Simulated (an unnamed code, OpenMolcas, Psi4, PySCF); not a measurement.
# Timings for C2H4AlCl: PBE, CCSD(T) and more

C2H4AlCl has 8 atoms, and is taken here as neutral and with spin multiplicity 1. A run at the CCSD(T)/def2-TZVPP level (202 basis functions) finished in 78 s in the unnamed code, on 2 threads of an Arm Neoverse V1. Every run below took under five minutes.

Neighbour distances include: Al–Cl 2.10 Å, Al–C 1.93 Å, C–C 1.34 Å, Al–H 1.58 Å. Single points, run with the unnamed code. Each one ran with 2 threads of an Arm Neoverse V1.

| Method | Basis | Energy (hartree) | Correlation energy (hartree) | HOMO–LUMO gap (eV) | Dipole (D) | Wall time | Notes |
| --- | --- | --- | --- | --- | --- | --- | --- |
| LDA | def2-TZVPP (202 functions) | −778.04700 | – | 4.34 | – | 2.3 s |  |
| BLYP-D4 | def2-TZVPP (202 functions) | −781.31536 | – | 4.55 | – | 3.4 s |  |
| B97M-V | def2-TZVPP (202 functions) | −781.17027 | – | 5.09 | – | 14 s |  |
| r²SCAN-D4 | def2-TZVPP (202 functions) | −781.23430 | – | 5.03 | 2.00 | 7.5 s | also forces |
| HSE06-D4 | def2-TZVPP (202 functions) | −780.95958 | – | 5.89 | – | 6.0 s |  |
| PBE0-D4 | def2-TZVPP (202 functions) | −780.97846 | – | 6.67 | – | 5.0 s |  |
| r²SCANh-D4 | def2-TZVPP (202 functions) | −781.22795 | – | 5.82 | – | 9.0 s |  |
| B2PLYP | def2-TZVPP (202 functions) | −781.02269 | – | – | – | 8.0 s | 12 frozen orbitals |
| MP2 | def2-QZVPP (374 functions) | −780.23919 | −0.63059 | – | – | 29 s | 12 frozen orbitals |
| RPA@PBE | def2-TZVPP (202 functions) | −780.53928 | −0.99683 | – | – | 6.5 s | 12 frozen orbitals |
| CCSD(T) | def2-TZVPP (202 functions) | −780.24123 | −0.65588 | – | – | 78 s | 12 frozen orbitals |

With matching settings and hardware, B2PLYP/def2-TZVPP took about 3.5 times as long as LDA/def2-TZVPP, RPA@PBE/def2-TZVPP about 2.9 times and CCSD(T)/def2-TZVPP about 35 times. No ratio to LDA/def2-TZVPP is drawn for r²SCAN-D4/def2-TZVPP or MP2/def2-QZVPP, since the runs differ in settings.

Neighbour distances include: Al–Cl 2.10 Å, Al–C 1.93 Å, C–C 1.34 Å, Al–H 1.58 Å. Single points, run with Psi4 1.11. Settings: def2-SVP (84 functions).

| Method | Energy (hartree) | Correlation energy (hartree) | HOMO–LUMO gap (eV) | Dipole (D) | Hardware | Notes |
| --- | --- | --- | --- | --- | --- | --- |
| PBE | −780.56571 | – | 4.48 | 1.68 | 1 thread, Intel Xeon Platinum 8259CL (Cascade Lake) |  |
| r²SCAN | −780.90184 | – | 5.01 | 1.79 | 1 thread, Intel Xeon Platinum 8259CL (Cascade Lake) |  |
| HF | −779.25584 | – | 12.06 | 1.91 | 1 thread, Intel Xeon Platinum 8259CL (Cascade Lake) | also forces |
| PBE0 | −780.64348 | – | 6.64 | 1.78 | 1 thread, Intel Xeon Platinum 8259CL (Cascade Lake) |  |
| DSD-PBEP86 | −780.20803 | – | – | – | 1 thread, AMD EPYC 7R43 (Zen 3) | 12 frozen orbitals; density fitting for correlation |
| MP2 | −779.71111 | −0.45527 | – | – | 1 thread, Intel Xeon Platinum 8259CL (Cascade Lake) | 12 frozen orbitals |
| MP3 | −779.75010 | −0.49426 | – | – | 1 thread, AMD EPYC 7R43 (Zen 3) | 12 frozen orbitals |
| CCSD | −779.75640 | −0.50056 | – | – | 1 thread, Intel Xeon Platinum 8259CL (Cascade Lake) | 12 frozen orbitals |

MP2 gives 91 % of the correlation energy of CCSD.

The geometry is the same as just above. Single points, run with OpenMolcas 26.06. Settings: def2-SVP (84 functions). Hardware for each run: 1 thread of an Intel Xeon Platinum 8259CL (Cascade Lake).

| Method | Energy (hartree) | Correlation energy (hartree) | HOMO–LUMO gap (eV) | Dipole (D) | Notes |
| --- | --- | --- | --- | --- | --- |
| PBE | −780.56571 | – | 4.48 | 1.68 | also forces |
| r²SCAN | −780.90193 | – | 5.01 | 1.79 | also forces |
| HF | −779.25584 | – | 12.06 | 1.91 | also forces |
| PBE0 | −780.64348 | – | 6.64 | 1.78 | also forces |
| B2PLYP | −780.64867 | – | – | – | 12 frozen orbitals |
| MP2 | −779.71111 | −0.45527 | – | – | 12 frozen orbitals |
| CCSD(T) | −779.77153 | −0.51569 | – | – | 12 frozen orbitals |

MP2 gives 88 % of the correlation energy of CCSD(T).

The geometry is the same as just above. Single points, run with PySCF 2.14.0. Hardware for each run: 1 thread of an Arm Neoverse V2.

| Method | Basis | Energy (hartree) | Correlation energy (hartree) | HOMO–LUMO gap (eV) | Dipole (D) | Notes |
| --- | --- | --- | --- | --- | --- | --- |
| BLYP | 6-31G* (72 functions) | −781.19553 | – | 4.54 | 2.08 | also forces |
| r²SCAN | 6-311G** (112 functions) | −781.21092 | – | 4.99 | 2.15 | also forces |
| B3LYP | 6-31G* (72 functions) | −781.28522 | – | 6.09 | 2.14 | also forces |
| CCSD(T) | STO-3G (32 functions) | −770.98316 | −0.19521 | – | – | 12 frozen orbitals |

With matching settings and hardware, B3LYP/6-31G* took about as long as BLYP/6-31G*. No ratio to BLYP/6-31G* is drawn for r²SCAN/6-311G** or CCSD(T)/STO-3G, since the runs differ in settings.

The CCSD(T)/def2-TZVPP run was launched with `dft run in.yaml --threads 2 --pin off --events-out ev --progress --plain --max-ram 4352MiB`.

Each time is the wall time of a single run on a host shared with other jobs, which makes it rough. The unnamed code was a development build of December 2026, and later builds may differ in speed. Unless noted, its times include a search for a lower state from other starts. The results hold for the settings shown, and need not be converged.
